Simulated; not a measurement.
# Timings for C3H3BF2O: HF and r²SCAN

C3H3BF2O (SMILES FB(F)C1=CCO1) has 10 atoms, and is taken here as neutral and with spin multiplicity 1. A run at the r²SCAN-D4/def2-SVP level (113 basis functions) finished in 2.2 s, on 2 threads of an Intel Xeon at 2.7 GHz. Every run below took under ten seconds.

Neighbour distances include: C–O 1.39 to 1.44 Å, B–F 1.31 to 1.32 Å, C–C 1.35 to 1.49 Å, B–C 1.54 Å. Single points, run with an electronic-structure code. Hardware for each run: 2 threads of an Intel Xeon at 2.7 GHz.

| Method | Basis | Energy (hartree) | Wall time | Notes |
| --- | --- | --- | --- | --- |
| r²SCAN-D4 | def2-SVP (113 functions) | −415.41806 | 2.2 s | no search from other starts |
| HF | STO-3G (38 functions) | −408.30886 | 0.35 s |  |

No cost ratio is given, since the runs differ in settings.

The r²SCAN-D4/def2-SVP run was launched with `dft run input.yaml --threads 2 --pin off --max-ram 4350MiB --events-out events.jsonl --progress --plain --runs-dir runs`.

Each time is the wall time of a single run on a shared host, where other jobs can slow it. The program was a development build of December 2026, and later builds may differ in speed. Unless noted, its times include a search for a lower state from other starts. Results belong to these settings; their convergence is not shown here.
